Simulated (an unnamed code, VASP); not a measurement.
# The cost of calculations on PtPbI6

The system is a crystal of composition PtPbI6. A relaxation of cell and atoms at the r²SCAN+rVV10 level (8 atoms, 4×4×4 k mesh) took 2.1 h in VASP, with 1 MPI rank on an Intel Xeon (Emerald Rapids).

Starting cell: 8 atoms, space group R-3, edges of 7.857 Å, angles of 53.1°, 35.96 Å³ per atom. Relaxation of cell and atoms, computed with VASP 6.6.1. Settings: plane waves to 600 eV with PAW (I, Pb_d, Pt); a 4×4×4 k mesh; no spin polarisation. r²SCAN+rVV10 took 2.1 h with 1 MPI rank on an Intel Xeon (Emerald Rapids). Result: relaxed volume 37.10 Å³/atom, gap 0.66 eV.

The time of r²SCAN+rVV10 includes a first step with PBE, which took 3.0 min.

Starting cell: 8 atoms, space group R-3, edges of 8.056 Å, angles of 58.1°, 44.24 Å³ per atom. Relaxation of cell and atoms, run with the unnamed code. Further output: fields on a grid. Settings: plane waves to 420 eV with PAW; a 4×4×4 k mesh; no spin polarisation; PBEsol. Result: relaxed volume 35.95 Å³/atom, gap 0.47 eV.

Each step of the r²SCAN+rVV10 run was launched with `mpirun -np 1 vasp_std > vasp.out`.

Times are wall-clock times, each measured once on a shared host, where other jobs can slow it. Gaps are read on the k mesh, which can miss the band edges. The results hold for the settings shown, and need not be converged.
